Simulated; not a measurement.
# Timings for C2H8AgP: PBE, PBE0 and more

C2H8AgP has 12 atoms, and is taken here with a charge of −1 and with spin multiplicity 2. A run at the PBE0-D4/def2-TZVPD level (229 basis functions) took 47 s, on 4 threads of an Intel Xeon at 2.5 GHz, building on an earlier run. Every run below took under a minute.

Neighbour distances include: Ag–P 2.42 Å, C–P 1.83 Å, Ag–H 1.65 Å, P–H 1.42 Å. Single points, computed with an electronic-structure code. Settings: def2-TZVPD (229 functions); unrestricted; no search from other starts; core potential; started from an earlier run. Hardware for each run: 4 threads of an Intel Xeon at 2.5 GHz.

| Method | Energy (hartree) | Wall time |
| --- | --- | --- |
| PBE-D4 | −569.15135 | 25 s |
| r²SCAN-D4 | −569.37722 | 55 s |
| PBE0-D4 | −569.17022 | 47 s |

No ratio to PBE-D4 is drawn for r²SCAN-D4 or PBE0-D4, because of a start from an earlier run. The highest filled level lies above zero in at least one run, where the extra charge is then held only by the finite basis.

The PBE0-D4 run was launched with `dft run in.yaml --threads 4 --pin off --events-out ev --progress --plain --max-ram 3916MiB`.

Times are wall-clock times, each measured once on a host shared with other jobs, which makes it rough. The times of the program are those of a development build of December 2026. Results belong to these settings; their convergence is not shown here.
